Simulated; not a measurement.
# C2H6BCu: results and run times by method

C2H6BCu has 10 atoms, and is taken here as neutral and with spin multiplicity 1. A run at the CCSD(T)/def2-SVP level (103 basis functions) took 9.6 s, on 2 threads of an Intel Xeon Platinum 8375C (Ice Lake).

Neighbour distances include: Cu–C 2.08 to 2.21 Å, Cu–B 2.18 Å, C–C 1.38 Å, B–C 1.58 Å. Single points, run with an electronic-structure code. Each run used 2 threads of an Intel Xeon Platinum 8375C (Ice Lake).

| Method | Basis | Energy (hartree) | Correlation energy (hartree) | Wall time | Notes |
| --- | --- | --- | --- | --- | --- |
| MP2 | def2-TZVPP (241 functions) | −1744.16040 | −1.36352 | 5.4 s | 8 frozen orbitals |
| CCSD(T) | def2-SVP (103 functions) | −1743.28383 | −0.83063 | 9.6 s | 8 frozen orbitals |

No ratio is drawn from the two times, since the runs differ in settings.

Another geometry was used too. Neighbour distances include: Cu–C 1.99 to 2.08 Å, Cu–B 2.68 Å, C–C 1.39 Å, B–C 1.54 Å. Single point, computed with an electronic-structure code. Settings: def2-SVP (103 functions); no search from other starts. r²SCAN-D4 took 1.3 s on 2 threads of an Intel Xeon Platinum 8375C (Ice Lake). Result: energy −1744.73960 hartree.

The CCSD(T)/def2-SVP run was launched with `dft run input.yaml --threads 2 --pin off --max-ram 4350MiB --events-out events.jsonl --progress --plain --runs-dir runs`.

Each time is the wall time of a single run on a shared host, where other jobs can slow it. The times of the program are those of a development build of December 2026. Unless noted, its times include a search for a lower state from other starts. Results belong to these settings; their convergence is not shown here.
